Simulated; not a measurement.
# NaS: results and run times by method

The system is a crystal of composition NaS. A relaxation of cell and atoms at the r²SCAN+rVV10 level (4 atoms, 8×8×8 k mesh) finished in 2.3 min, on 2 threads of an Intel Xeon at 2.5 GHz (Skylake/Cascade Lake).

Starting cell: 4 atoms, space group I4/mmm, edges of 6.184 Å, angles of 142.5°, 142.5° and 54.1°, 21.76 Å³ per atom. Relaxation of cell and atoms, computed with an electronic-structure code. Settings: plane waves to 500 eV with PAW; an 8×8×8 k mesh; no spin polarisation. r²SCAN+rVV10 took 2.3 min on 2 threads of an Intel Xeon at 2.5 GHz (Skylake/Cascade Lake). Result: relaxed volume 21.51 Å³/atom, gap 0.76 eV.

Starting cell: 4 atoms, space group I4/mmm, edges of 6.446 Å, angles of 145.1°, 145.1° and 50.2°, 21.83 Å³ per atom. Relaxation of cell and atoms, computed with an electronic-structure code. Settings: plane waves to 420 eV with PAW; an 8×8×8 k mesh; no spin polarisation. PBEsol took 68 s on 2 threads of an Intel Xeon at 2.5 GHz (Skylake/Cascade Lake). Result: relaxed volume 21.76 Å³/atom, gap 0.32 eV.

The r²SCAN+rVV10 run was launched with `dft run input.yaml --threads 2 --pin off --max-ram 2211MiB --backend cpu --events-out ev --progress --plain --runs-dir out`.

Times are wall-clock times, each measured once on a host shared with other jobs, which makes it rough. The program was a development build of December 2026, and later builds may differ in speed. Gaps are read on the k mesh, which can miss the band edges. Results belong to these settings; their convergence is not shown here.
